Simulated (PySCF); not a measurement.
What OLYP and PBE0 cost for C7H9N

C7H9N (SMILES N#CCC1=CCCC1) has 17 atoms, and is taken here as neutral and with spin multiplicity 1. An NMR calculation at the PBE0/pcSseg-1 level (181 basis functions) took 38 s in PySCF, on 1 thread of an Intel Xeon Platinum 8223CL.

Neighbour distances: C–N 1.14 Å, C–C 1.32 to 1.54 Å, C–H 1.08 to 1.10 Å. NMR calculations, computed with PySCF 2.14.0 (with in-house routines). Settings: pcSseg-1 (181 functions); density fitting. Each run used 1 thread of an Intel Xeon Platinum 8223CL.

Method   Mean C shielding (ppm)  Mean H shielding (ppm)  HOMO–LUMO gap (eV)  Wall time  Notes
OLYP     110.5                   28.74                   5.22                51 s
LC-ωPBE  115.3                   28.93                   12.32               63 s       also field gradients
PBE0     112.0                   28.76                   7.33                38 s       also field gradients

No ratio to OLYP is drawn for LC-ωPBE or PBE0, since the runs differ in settings.

Each time is the wall time of a single run on a host shared with other jobs, which makes it rough. Results belong to these settings; their convergence is not shown here.
